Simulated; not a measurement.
# C2H8BrNSi2: results and run times by method

C2H8BrNSi2 (SMILES C=N[SiH2]C[SiH2]Br) has 14 atoms, and is taken here as neutral and with spin multiplicity 1. A run at the CCSD(T)/def2-SVP level (150 basis functions) took 20 s, on 4 threads of an Intel Xeon Platinum 8488C (Sapphire Rapids). Every run below took under a minute.

Neighbour distances include: Si–Br 2.26 Å, Si–N 1.77 Å, Si–C 1.89 Å, C–N 1.27 Å. Single points, run with an electronic-structure code. Each one ran with 4 threads of an Intel Xeon Platinum 8488C (Sapphire Rapids).

| Method | Basis | Energy (hartree) | Correlation energy (hartree) | Wall time | Notes |
| --- | --- | --- | --- | --- | --- |
| MP2 | def2-TZVPP (337 functions) | −3286.31475 | −1.05562 | 7.5 s | 22 frozen orbitals |
| CCSD(T) | def2-SVP (150 functions) | −3285.53534 | −0.95317 | 20 s | 22 frozen orbitals |

No ratio is drawn from the two times, since the runs differ in settings.

Another geometry was used too. Neighbour distances include: Si–Br 2.22 Å, Si–N 1.72 Å, Si–C 1.89 to 1.91 Å, C–N 1.25 Å. Single point, run with an electronic-structure code. Settings: def2-SVP (150 functions); no search from other starts. r²SCAN-D4 took 1.7 s on 4 threads of an Intel Xeon Platinum 8488C (Sapphire Rapids). Result: energy −3288.22580 hartree.

The CCSD(T)/def2-SVP run was launched with `dft run input.yaml --threads 4 --pin off --max-ram 7830MiB --events-out events.jsonl --progress --plain --runs-dir runs`.

Each time is the wall time of a single run on a host shared with other jobs, which makes it rough. The times of the program are those of a development build of December 2026. Unless noted, its times include a search for a lower state from other starts. Results belong to these settings; their convergence is not shown here.
